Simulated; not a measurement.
# CH6BFMgSi: results and run times by method

CH6BFMgSi has 11 atoms, and is taken here as neutral and with spin multiplicity 1. A run at the r²SCAN-D4/def2-SVP level (108 basis functions) needed 2.4 s, on 2 threads of an Arm Neoverse V1. Every run below took under ten seconds.

Neighbour distances include: Mg–Si 2.95 Å, Mg–F 1.95 Å, Si–C 1.87 Å, Mg–C 2.26 Å. Single points, computed with an electronic-structure code. Hardware for each run: 2 threads of an Arm Neoverse V1.

| Method | Basis | Energy (hartree) | Wall time | Notes |
| --- | --- | --- | --- | --- |
| r²SCAN-D4 | def2-SVP (108 functions) | −655.58977 | 2.4 s | no search from other starts |
| HF | STO-3G (39 functions) | −646.08677 | 0.18 s |  |

No ratio is drawn from the two times, since the runs differ in settings.

The r²SCAN-D4/def2-SVP run was launched with `dft run input.yaml --threads 2 --pin off --max-ram 4350MiB --events-out events.jsonl --progress --plain --runs-dir runs`.

Times are wall-clock times, each measured once on a shared host, where other jobs can slow it. The program was a development build of December 2026, and later builds may differ in speed. Unless noted, its times include a search for a lower state from other starts. Results belong to these settings; their convergence is not shown here.
